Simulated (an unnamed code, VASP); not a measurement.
Se: results and run times by method

The system is a crystal of composition Se. A run at the G₀W₀@PBE level (3 atoms, 3×3×2 k mesh) needed 4.3 min in the unnamed code, on 4 threads of an Arm Neoverse V2.

Cell: 3 atoms, space group P3_221, edges of 4.355, 4.355 and 4.949 Å, angles of 90°, 90° and 120°, 27.10 Å³ per atom. Single points, run with the unnamed code. Settings: no spin polarisation.

Method    Basis              k mesh  Gap (eV)  Pressure (GPa)  Largest force (eV/Å)  Wall time  Hardware                                                Notes
PBE       all-electron LAPW  3×3×2   1.19      5.9             1.326                 5.1 s      2 threads, Arm Neoverse V2                              also forces and stress
r²SCAN    PAW, 500 eV        6×6×4   1.22      4.0             0.809                 10 s       1 thread, Arm Neoverse V2                               also forces and stress
HSE06     PAW, 420 eV        4×4×3   2.59      3.5             0.606                 26 s       2 threads, Arm Neoverse V1                              also forces, stress and DOS
PBE0      PAW, 600 eV        5×5×4   2.70      –               0.613                 49 s       4 threads, Intel Xeon Platinum 8488C (Sapphire Rapids)  also forces
G₀W₀@PBE  PAW, 500 eV        3×3×2   1.88      –               –                     4.3 min    4 threads, Arm Neoverse V2                              508 empty bands; screening to 300 eV; contour deformation

No ratio to PBE is drawn for the higher levels, since the runs differ in hardware and settings. The 1.88 eV of G₀W₀@PBE is a quasiparticle gap; its starting point has 1.18 eV. The forces show that the atoms are well away from equilibrium.

The starting cell is the same as above. Relaxations of cell and atoms, computed with VASP 6.6.1. Settings: no spin polarisation.

Method  Basis             k mesh  Relaxed volume (Å³/atom)  Gap (eV)
PBE     PAW (Se), 520 eV  9×9×7   29.73                     1.20
r²SCAN  PAW (Se), 600 eV  6×6×4   28.34                     1.18

The G₀W₀@PBE run was launched with:
    dft run input.yaml --threads 4 --pin off --max-ram 14336MiB --backend cpu --events-out ev --progress --plain --runs-dir out

Each time is the wall time of a single run on a shared host, where other jobs can slow it. The times of the unnamed code are those of a development build of December 2026. Gaps are read on the k mesh, which can miss the band edges. The results hold for the settings shown, and need not be converged.
